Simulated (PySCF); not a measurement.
# C4H13NSi2: results and run times by method

C4H13NSi2 (SMILES [SiH3]N([SiH3])C1CCC1) has 20 atoms, and is taken here as neutral and with spin multiplicity 1. A TDDFT calculation at the PBE0/def2-SVPD level (252 basis functions) needed 45 s in PySCF, on 1 thread of an Arm Neoverse V2. Every run below took under a minute.

Neighbour distances include: Si–N 1.74 Å, C–N 1.44 Å, C–C 1.54 Å, Si–H 1.46 to 1.47 Å. TDDFT calculations with polarisability, run with PySCF 2.14.0 (with in-house routines). Settings: density fitting. Hardware for each run: 1 thread of an Arm Neoverse V2.

| Method | Basis | Lowest singlet excitation (eV) | HOMO–LUMO gap (eV) | Wall time | Notes |
| --- | --- | --- | --- | --- | --- |
| B97-D | 6-31G (97 functions) | 5.07 | 4.96 | 12 s | 1 singlet and 2 triplets |
| PBE0 | def2-SVPD (252 functions) | 5.60 | 6.90 | 45 s | 6 singlets and 2 triplets; also fields on a grid |

No cost ratio is given, since the runs differ in settings.

Each time is the wall time of a single run on a host shared with other jobs, which makes it rough. The results hold for the settings shown, and need not be converged.
